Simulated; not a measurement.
# SrAuSi3 at 3 levels of theory: results, times and hardware

The system is a crystal of composition SrAuSi3. A relaxation of cell and atoms at the r²SCAN level (5 atoms, 12×12×12 k mesh) took 12 min, on 2 threads of an AMD EPYC (Zen 3).

Starting cell: 5 atoms, space group I4mm, edges of 5.861 Å, angles of 135.6°, 135.6° and 64.6°, 19.43 Å³ per atom. Relaxations of cell and atoms, computed with an electronic-structure code. Further output: fields on a grid. Settings: a 12×12×12 k mesh; no spin polarisation.
- PBE (plane waves to 420 eV with PAW): 27 s on 8 threads of an Intel Xeon Platinum 8488C (Sapphire Rapids); relaxed volume 19.74 Å³/atom, no gap
- PBEsol (plane waves to 420 eV with PAW): 60 s on 2 threads of an Intel Xeon 6975P-C (Granite Rapids); relaxed volume 19.03 Å³/atom, no gap
- r²SCAN (plane waves to 500 eV with PAW): 12 min on 2 threads of an AMD EPYC (Zen 3); relaxed volume 19.43 Å³/atom, no gap

No ratio to PBE is drawn for r²SCAN, since the runs differ in hardware and settings.

The r²SCAN run was launched with `dft run input.yaml --threads 2 --pin off --max-ram 5120MiB --backend cpu --events-out ev --progress --plain --runs-dir out`.

Each time is the wall time of a single run on a shared host, where other jobs can slow it. The times of the program are those of a development build of December 2026. The results hold for the settings shown, and need not be converged.
